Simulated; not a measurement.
# What PBE0 and CCSD(T) cost for LiSiH3Te

LiSiH3Te has 6 atoms, and is taken here as neutral and with spin multiplicity 1. A run at the CCSD(T)/def2-TZVPP level (153 basis functions) needed 1.9 min, on 1 thread of an AMD EPYC (Zen 3). Every run below took under five minutes.

Neighbour distances include: Si–Te 2.49 Å, Li–Te 2.52 Å, Li–Si 2.61 Å, Si–H 1.50 to 1.56 Å. Single points, computed with an electronic-structure code. Settings: core potential. Hardware for each run: 1 thread of an AMD EPYC (Zen 3).
- PBE0 (def2-TZVPD, 146 functions; also forces): 15 s; energy −566.78191 hartree, HOMO–LUMO gap 4.26 eV, dipole 5.49 D
- CCSD(T) (def2-TZVPP, 153 functions; 9 frozen orbitals): 1.9 min; energy −565.86626 hartree, correlation energy −0.65631 hartree

No cost ratio is given, since the runs differ in settings.

The CCSD(T)/def2-TZVPP run was launched with `dft run input.yaml --threads 1 --pin off --max-ram 2610MiB --events-out events.jsonl --progress --plain --runs-dir runs`.

Times are wall-clock times, each measured once on a host shared with other jobs, which makes it rough. The times of the program are those of a development build of December 2026. Unless noted, its times include a search for a lower state from other starts. Results belong to these settings; their convergence is not shown here.
